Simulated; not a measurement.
# SiNHSO: results and run times by method

SiNHSO (SMILES O[Si]#[N+][S-]) has 5 atoms, and is taken here as neutral and with spin multiplicity 3, which need not be its ground state. A run at the CCSD(T)/def2-TZVPP level (160 basis functions) took 10 min, on 1 thread of an Arm Neoverse V1.

Neighbour distances: N–S 1.57 Å, Si–O 1.67 Å, Si–N 1.77 Å, O–H 0.97 Å. Single points, computed with an electronic-structure code. Settings: unrestricted. Each one ran with 1 thread of an Arm Neoverse V1.

| Method | Basis | Energy (hartree) | Correlation energy (hartree) | Dipole (D) | Wall time | Notes |
| --- | --- | --- | --- | --- | --- | --- |
| PBE0 | def2-TZVPD (175 functions) | −817.92943 | – | 1.04 | 14 s | also forces |
| CCSD(T) | def2-TZVPP (160 functions) | −817.17888 | −0.73834 | – | 10 min | 12 frozen orbitals |

No cost ratio is given, since the runs differ in settings.

The CCSD(T)/def2-TZVPP run was launched with `dft run input.yaml --threads 1 --pin off --max-ram 2610MiB --events-out events.jsonl --progress --plain --runs-dir runs`.

Each time is the wall time of a single run on a shared host, where other jobs can slow it. The program was a development build of December 2026, and later builds may differ in speed. Unless noted, its times include a search for a lower state from other starts. Results belong to these settings; their convergence is not shown here.
